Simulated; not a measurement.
# C2H4Ge at 11 levels of theory: results, times and hardware

C2H4Ge (SMILES [CH]1=[CH][GeH2]1) has 7 atoms, and is taken here as neutral and with spin multiplicity 1. A run at the CCSD(T)/def2-TZVPP level (166 basis functions) took 19 s, on 2 threads of an Intel Xeon 6975P-C (Granite Rapids). Every run below took under a minute.

Neighbour distances: Ge–C 1.91 Å, C–C 1.32 Å, Ge–H 1.53 Å, C–H 1.08 Å. Single points, run with an electronic-structure code. Hardware for each run: 2 threads of an Intel Xeon 6975P-C (Granite Rapids).

| Method | Basis | Energy (hartree) | Correlation energy (hartree) | HOMO–LUMO gap (eV) | Dipole (D) | Wall time | Notes |
| --- | --- | --- | --- | --- | --- | --- | --- |
| BLYP-D4 | def2-TZVPP (166 functions) | −2155.57853 | – | 4.73 | – | 1.4 s |  |
| revPBE-D4 | def2-TZVPP (166 functions) | −2155.38549 | – | 4.76 | – | 1.4 s |  |
| B97M-V | def2-TZVPP (166 functions) | −2155.16935 | – | 5.32 | – | 5.5 s |  |
| r²SCAN-D4 | def2-TZVPP (166 functions) | −2155.49412 | – | 5.20 | 0.31 | 3.0 s | also forces |
| BHLYP-D4 | def2-TZVPP (166 functions) | −2155.48229 | – | 9.00 | – | 2.0 s |  |
| HSE06-D4 | def2-TZVPP (166 functions) | −2155.18978 | – | 6.10 | – | 2.4 s |  |
| PBE0-D4 | def2-TZVPP (166 functions) | −2155.19431 | – | 6.88 | – | 2.2 s |  |
| B2PLYP | def2-TZVPP (166 functions) | −2155.10910 | – | – | – | 3.6 s | 11 frozen orbitals |
| MP2 | def2-QZVPP (323 functions) | −2154.26232 | −0.85833 | – | – | 15 s | 11 frozen orbitals |
| RPA@PBE | def2-TZVPP (166 functions) | −2154.24105 | −0.92788 | – | – | 3.1 s | 11 frozen orbitals |
| CCSD(T) | def2-TZVPP (166 functions) | −2153.97989 | −0.62137 | – | – | 19 s | 11 frozen orbitals |

On like hardware and at like settings, B2PLYP/def2-TZVPP took about 2.5 times as long as BLYP-D4/def2-TZVPP, RPA@PBE/def2-TZVPP about 2.1 times and CCSD(T)/def2-TZVPP about 13 times. No ratio to BLYP-D4/def2-TZVPP is drawn for r²SCAN-D4/def2-TZVPP or MP2/def2-QZVPP, since the runs differ in settings.

The CCSD(T)/def2-TZVPP run was launched with `dft run in.yaml --threads 2 --pin off --events-out ev --progress --plain --max-ram 4352MiB`.

Times are wall-clock times, each measured once on a shared host, where other jobs can slow it. The program was a development build of December 2026, and later builds may differ in speed. Unless noted, its times include a search for a lower state from other starts. Results belong to these settings; their convergence is not shown here.
